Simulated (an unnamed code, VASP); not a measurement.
# How long does HSE06 take for Ca7MnF16?

The system is a supercell of composition Ca7MnF16. A run at the HSE06 level (24 atoms, 1×1×1 k mesh) finished in 9.7 min in VASP, on one NVIDIA H100 GPU and 1 MPI rank on an AMD EPYC 7R13 (Zen 3).

Cell: 24 atoms, edges of 7.793 Å, angles of 60°, 13.94 Å³ per atom. Single point with forces, stress, populations and field gradients, run with VASP 6.6.1. Settings: plane waves to 520 eV with PAW (Ca_sv, F, Mn_pv); a 1×1×1 k mesh; spin-polarised; total moment held. HSE06 (PRECFOCK = Fast) took 9.7 min on one NVIDIA H100 GPU and 1 MPI rank on an AMD EPYC 7R13 (Zen 3). Result: pressure −3.4 GPa, largest force 0.042 eV/Å, net moment 5.00 μB.

The time of HSE06 includes a first step with PBE, which took 76 s.

Another structure of this composition, at the start: 24 atoms, edges of 7.724 Å, angles of 60°, 13.58 Å³ per atom. Relaxation of the atoms, run with the unnamed code. Further output: populations and field gradients. Settings: plane waves to 420 eV with PAW; a 3×3×3 k mesh; spin-polarised; PBE. Result: gap 3.64 eV, net moment 5.00 μB.

Each step of the HSE06 run was launched with `mpirun -np 1 vasp_std > vasp.out`.

Times are wall-clock times, each measured once on a host shared with other jobs, which makes it rough. Other jobs may have used the GPU too. The unnamed code was a development build of December 2026. Gaps lie between the cell's highest filled and lowest empty level on the k mesh. The 1×1×1 mesh is coarse, and a denser one would cost more. The results hold for the settings shown, and need not be converged.
